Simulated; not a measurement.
# Timings for C2HClF2O: BLYP, CCSD(T) and more

C2HClF2O (SMILES FC1OC1(F)Cl) has 7 atoms, and is taken here as neutral and with spin multiplicity 1. A run at the CCSD(T)/def2-TZVPP level (211 basis functions) needed 1.9 min, on 4 threads of an Arm Neoverse V2. Every run below took under five minutes.

Neighbour distances include: C–Cl 1.73 Å, C–F 1.33 Å, C–O 1.38 to 1.41 Å, C–C 1.45 Å. Single points, computed with an electronic-structure code. Each one ran with 4 threads of an Arm Neoverse V2.

| Method | Basis | Energy (hartree) | Correlation energy (hartree) | HOMO–LUMO gap (eV) | Dipole (D) | Wall time | Notes |
| --- | --- | --- | --- | --- | --- | --- | --- |
| BLYP-D4 | def2-TZVPP (211 functions) | −811.99881 | – | 6.75 | – | 1.5 s |  |
| revPBE-D4 | def2-TZVPP (211 functions) | −811.86649 | – | 6.79 | – | 1.4 s |  |
| B97M-V | def2-TZVPP (211 functions) | −811.82823 | – | 7.56 | – | 7.5 s |  |
| r²SCAN-D4 | def2-TZVPP (211 functions) | −811.85374 | – | 7.34 | 1.43 | 4.0 s | also forces |
| BHLYP-D4 | def2-TZVPP (211 functions) | −811.88178 | – | 12.01 | – | 2.4 s |  |
| HSE06-D4 | def2-TZVPP (211 functions) | −811.51658 | – | 8.62 | – | 2.4 s |  |
| PBE0-D4 | def2-TZVPP (211 functions) | −811.53947 | – | 9.42 | – | 2.1 s |  |
| PBE-QIDH | def2-TZVPP (211 functions) | −811.39995 | – | – | – | 4.2 s | 10 frozen orbitals |
| MP2 | def2-QZVPP (385 functions) | −811.02627 | −1.33765 | – | – | 14 s | 10 frozen orbitals |
| RPA@PBE | def2-TZVPP (211 functions) | −811.45879 | −1.87412 | – | – | 3.9 s | 10 frozen orbitals |
| CCSD(T) | def2-TZVPP (211 functions) | −810.95871 | −1.29797 | – | – | 1.9 min | 10 frozen orbitals |

At the same numerical settings on the same kind of machine, PBE-QIDH/def2-TZVPP took about 2.8 times as long as BLYP-D4/def2-TZVPP, RPA@PBE/def2-TZVPP about 2.6 times and CCSD(T)/def2-TZVPP about 76 times. No ratio to BLYP-D4/def2-TZVPP is drawn for r²SCAN-D4/def2-TZVPP or MP2/def2-QZVPP, since the runs differ in settings.

The CCSD(T)/def2-TZVPP run was launched with `dft run in.yaml --threads 4 --pin off --events-out ev --progress --plain --max-ram 10444MiB`.

Times are wall-clock times, each measured once on a host shared with other jobs, which makes it rough. The program was a development build of December 2026, and later builds may differ in speed. Unless noted, its times include a search for a lower state from other starts. The results hold for the settings shown, and need not be converged.
